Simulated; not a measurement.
# How long does CCSD(T) take for C2O2S?

C2O2S (SMILES O=c1sc1=O) has 5 atoms, and is taken here as neutral and with spin multiplicity 1. A run at the CCSD(T)/def2-TZVP level (161 basis functions) finished in 61 s, on 1 thread of an Arm Neoverse V2. Every run below took under five minutes.

Neighbour distances: C–S 1.83 Å, C–O 1.19 Å, C–C 1.44 Å. Single points, run with an electronic-structure code. Each one ran with 1 thread of an Arm Neoverse V2.

| Method | Basis | Energy (hartree) | Correlation energy (hartree) | HOMO–LUMO gap (eV) | Dipole (D) | Wall time | Notes |
| --- | --- | --- | --- | --- | --- | --- | --- |
| PBE0 | def2-TZVPD (200 functions) | −624.52163 | – | 4.63 | 1.64 | 7.8 s | also forces |
| CCSD(T) | def2-TZVP (161 functions) | −624.00577 | −0.98903 | – | – | 61 s | 9 frozen orbitals |

No ratio is drawn from the two times, since the runs differ in settings.

Another geometry was used too. Neighbour distances: C–S 1.80 Å, C–O 1.18 Å, C–C 1.41 Å. Single point, computed with an electronic-structure code. Settings: def2-SVP (74 functions); no search from other starts. r²SCAN-D4 took 1.6 s on 1 thread of an Arm Neoverse V2. Result: energy −624.36598 hartree.

The CCSD(T)/def2-TZVP run was launched with `dft run input.yaml --threads 1 --pin off --max-ram 2610MiB --events-out events.jsonl --progress --plain --runs-dir runs`.

Times are wall-clock times, each measured once on a shared host, where other jobs can slow it. The program was a development build of December 2026, and later builds may differ in speed. Unless noted, its times include a search for a lower state from other starts. The results hold for the settings shown, and need not be converged.
